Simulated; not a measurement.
# What PBE and MP2 cost for C4H9Cl3GeO

C4H9Cl3GeO has 18 atoms, and is taken here as neutral and with spin multiplicity 1. A run at the MP2/def2-SVP level (201 basis functions) needed 5.5 s, on 4 threads of an Arm Neoverse V2, building on an earlier run. Every run below took under a minute.

Neighbour distances include: Ge–Cl 2.13 to 2.15 Å, Ge–O 1.74 Å, C–O 1.46 Å, C–C 1.52 to 1.53 Å. Single points, run with an electronic-structure code. Settings: no search from other starts. Hardware for each run: 4 threads of an Arm Neoverse V2.

| Method | Basis | Energy (hartree) | Correlation energy (hartree) | HOMO–LUMO gap (eV) | Dipole (D) | Wall time | Notes |
| --- | --- | --- | --- | --- | --- | --- | --- |
| LDA | def2-TZVP (368 functions) | −3681.33959 | – | 4.32 | – | 4.3 s | started from an earlier run |
| PBE-D4 | def2-TZVP (368 functions) | −3689.81117 | – | 4.45 | – | 7.0 s | started from an earlier run |
| r²SCAN-D4 | def2-TZVP (368 functions) | −3690.74868 | – | 5.03 | 2.69 | 18 s | started from an earlier run; also forces |
| HF | 6-31G (129 functions) | −3685.03907 | – | 13.93 | – | 1.9 s |  |
| B3LYP-D4 | 6-31G (129 functions) | −3690.42723 | – | 5.91 | – | 3.8 s |  |
| BHLYP-D4 | def2-TZVP (368 functions) | −3690.83796 | – | 9.50 | – | 18 s | started from an earlier run |
| PBE0-D4 | def2-TZVP (368 functions) | −3690.00162 | – | 6.97 | – | 17 s | started from an earlier run |
| MP2 | def2-SVP (201 functions) | −3686.11925 | −1.38128 | – | – | 5.5 s | 29 frozen orbitals; started from an earlier run |

On like hardware and at like settings, B3LYP-D4/6-31G took about 2.0 times as long as HF/6-31G. No ratio to HF/6-31G is drawn for BHLYP-D4/def2-TZVP, PBE0-D4/def2-TZVP or MP2/def2-SVP, since the runs differ in settings.

The MP2/def2-SVP run was launched with `dft run in.yaml --threads 4 --pin off --events-out ev --progress --plain --max-ram 6963MiB`.

Times are wall-clock times, each measured once on a host shared with other jobs, which makes it rough. The program was a development build of December 2026, and later builds may differ in speed. Results belong to these settings; their convergence is not shown here.
